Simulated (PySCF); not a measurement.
# C6H6O3 at 2 levels of theory: results, times and hardware

C6H6O3 (SMILES C#CC=COCOC=O) has 15 atoms, and is taken here as neutral and with spin multiplicity 1. A TDDFT calculation at the PBE0/def2-SVPD level (237 basis functions) took 50 s in PySCF, on 1 thread of an Intel Xeon Platinum 8488C (Sapphire Rapids).

Neighbour distances: C–O 1.19 to 1.43 Å, C–C 1.20 to 1.41 Å, C–H 1.05 to 1.10 Å. TDDFT calculations with polarisability, computed with PySCF 2.14.0 (with in-house routines). Settings: density fitting. Each run used 1 thread of an Intel Xeon Platinum 8488C (Sapphire Rapids).

| Method | Basis | Lowest singlet excitation (eV) | HOMO–LUMO gap (eV) | Wall time | Notes |
| --- | --- | --- | --- | --- | --- |
| LDA | def2-SVP (156 functions) | 4.29 | 3.98 | 16 s | 1 singlet and 5 triplets |
| PBE0 | def2-SVPD (237 functions) | 5.47 | 5.98 | 50 s | 6 singlets and 2 triplets |

No cost ratio is given, since the runs differ in settings.

Each time is the wall time of a single run on a shared host, where other jobs can slow it. Results belong to these settings; their convergence is not shown here.
